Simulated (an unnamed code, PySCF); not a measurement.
# What r²SCAN and MP2 cost for CH8ClPSi2

CH8ClPSi2 (SMILES [SiH3]C[SiH](P)Cl) has 13 atoms, and is taken here as neutral and with spin multiplicity 1. A run at the MP2/def2-TZVPP level (311 basis functions) needed 15 s in the unnamed code, on 2 threads of an Intel Xeon at 2.7 GHz.

Neighbour distances include: Si–Cl 2.09 Å, Si–P 2.27 Å, Si–C 1.87 to 1.90 Å, P–H 1.43 Å. Single points, computed with the unnamed code. Hardware for each run: 2 threads of an Intel Xeon at 2.7 GHz.

| Method | Basis | Energy (hartree) | Correlation energy (hartree) | Wall time | Notes |
| --- | --- | --- | --- | --- | --- |
| MP2 | def2-TZVPP (311 functions) | −1421.53396 | −0.77345 | 15 s | 21 frozen orbitals |
| CCSD(T) | def2-SVP (126 functions) | −1420.92834 | −0.69621 | 17 s | 21 frozen orbitals |

No ratio is drawn from the two times, since the runs differ in settings.

Another geometry was used too. Neighbour distances include: Si–Cl 2.08 Å, Si–P 2.25 Å, Si–C 1.87 to 1.89 Å, P–H 1.43 Å. NMR calculation with field gradients, computed with PySCF 2.14.0 (with in-house routines). Settings: pcSseg-2 (320 functions); density fitting; PBE0. Result: mean C shielding 186.7 ppm, mean H shielding 28.40 ppm, HOMO–LUMO gap 7.44 eV.

Another geometry was used too. Neighbour distances include: Si–Cl 2.02 Å, Si–P 2.25 Å, Si–C 1.90 Å, P–H 1.38 Å. Single point, run with the unnamed code. Settings: def2-SVP (126 functions); no search from other starts. r²SCAN-D4 took 2.9 s on 2 threads of an Intel Xeon at 2.7 GHz. Result: energy −1422.92020 hartree.

The MP2/def2-TZVPP run was launched with `dft run input.yaml --threads 2 --pin off --max-ram 4350MiB --events-out events.jsonl --progress --plain --runs-dir runs`.

Each time is the wall time of a single run on a shared host, where other jobs can slow it. The unnamed code was a development build of December 2026, and later builds may differ in speed. Unless noted, its times include a search for a lower state from other starts. The results hold for the settings shown, and need not be converged.
